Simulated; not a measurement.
Timings for CHSi2: PBE, CCSDT(Q) and more

CHSi2 has 4 atoms, and is taken here with a charge of +1 and with spin multiplicity 1. A run at the CCSDT(Q)/cc-pVDZ level (55 basis functions) needed 39 s, on 1 thread of an Intel Xeon at 2.5 GHz.

Neighbour distances: Si–Si 2.43 Å, Si–C 1.77 Å, C–H 1.09 Å. Single points, computed with an electronic-structure code. Settings: cc-pVDZ (55 functions). Each run used 1 thread of an Intel Xeon at 2.5 GHz.

Method         Energy (hartree)  Correlation energy (hartree)  Wall time  Notes
LDA            −614.60130        –                             9.5 s      unrestricted
PBE            −616.93576        –                             21 s       unrestricted
r²SCAN         −617.19587        –                             34 s       unrestricted; also forces
HF             −615.93864        –                             13 s       unrestricted
B3LYP          −617.31596        –                             11 s       unrestricted
PBE0           −616.98692        –                             10 s       unrestricted; also forces
ωB97M-V        −617.24433        –                             17 s       unrestricted; also forces
PBE-QIDH       −616.77919        –                             20 s       11 frozen orbitals; unrestricted
MP2            −616.19248        −0.25384                      22 s       11 frozen orbitals; unrestricted
RPA@PBE        −616.37839        −0.46800                      28 s       11 frozen orbitals; unrestricted
MRCISD+Q(8,8)  −616.24806        –                             62 s       frozen core
CCSD(T)        −616.24804        −0.30941                      49 s       11 frozen orbitals; unrestricted; also forces
CCSDT(Q)       −616.25128        −0.31938                      39 s       11 frozen orbitals

At the same numerical settings on the same kind of machine, CCSDT(Q) took about 0.63 times as long as MRCISD+Q(8,8). A ratio under one can come from fewer iterations or a quieter host. No ratio to MRCISD+Q(8,8) is drawn for CCSD(T), since the runs differ in settings. ⟨S²⟩ of the unrestricted determinant reaches 0.67, against 0.00 for a pure spin state. MP2 gives 82 % of the correlation energy of CCSD(T). The T1 diagnostic reaches 0.095, so coupled cluster is less dependable here than usual.

The CCSDT(Q) run was launched with:
    dft run in.yaml --threads 1 --pin off --events-out ev --progress --plain --max-ram 2393MiB

Each time is the wall time of a single run on a host shared with other jobs, which makes it rough. The times of the program are those of a development build of December 2026. Unless noted, its times include a search for a lower state from other starts. The results hold for the settings shown, and need not be converged.
